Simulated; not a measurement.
# How long does r²SCAN take for C3H5Ge?

C3H5Ge (SMILES C1[CH]2[GeH-][CH]12) has 9 atoms, and is taken here with a charge of −1 and with spin multiplicity 1. A run at the r²SCAN-D4/def2-SVPD level (138 basis functions) needed 4.8 s, on 2 threads of an Intel Xeon at 2.5 GHz (Skylake/Cascade Lake).

Neighbour distances: Ge–C 1.98 Å, C–C 1.48 to 1.53 Å, Ge–H 1.80 Å, C–H 1.09 to 1.10 Å. Single points, computed with an electronic-structure code. Each run used 2 threads of an Intel Xeon at 2.5 GHz (Skylake/Cascade Lake).

| Method | Basis | Energy (hartree) | Wall time | Notes |
| --- | --- | --- | --- | --- |
| r²SCAN-D4 | def2-SVPD (138 functions) | −2193.84685 | 4.8 s | no search from other starts |
| HF | STO-3G (38 functions) | −2166.61068 | 0.60 s |  |

No cost ratio is given, since the runs differ in settings.

The r²SCAN-D4/def2-SVPD run was launched with `dft run input.yaml --threads 2 --pin off --max-ram 4350MiB --events-out events.jsonl --progress --plain --runs-dir runs`.

Each time is the wall time of a single run on a shared host, where other jobs can slow it. The program was a development build of December 2026, and later builds may differ in speed. Unless noted, its times include a search for a lower state from other starts. Results belong to these settings; their convergence is not shown here.
